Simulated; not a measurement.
The cost of calculations on C6H10O6Si

C6H10O6Si has 23 atoms, and is taken here with a charge of +1 and with spin multiplicity 2. A run at the PBE0-D4/def2-TZVP level (469 basis functions) finished in 50 s, on 4 threads of an Arm Neoverse V1. Every run below took under a minute.

Neighbour distances include: Si–O 1.69 Å, C–O 1.21 to 1.36 Å, C–C 1.50 Å, Si–H 1.46 Å. Single points, run with an electronic-structure code. Settings: def2-TZVP (469 functions); unrestricted; no search from other starts. Hardware for each run: 4 threads of an Arm Neoverse V1.

Method   Energy (hartree)  Wall time  Notes
PBE-D4   −974.75979        20 s       started from an earlier run
PBE0-D4  −974.76277        50 s

No ratio is drawn from the two times, since the runs differ in settings.

The PBE0-D4 run was launched with:
    dft run in.yaml --threads 4 --pin off --events-out ev --progress --plain --max-ram 6963MiB

Each time is the wall time of a single run on a shared host, where other jobs can slow it. The times of the program are those of a development build of December 2026. The results hold for the settings shown, and need not be converged.
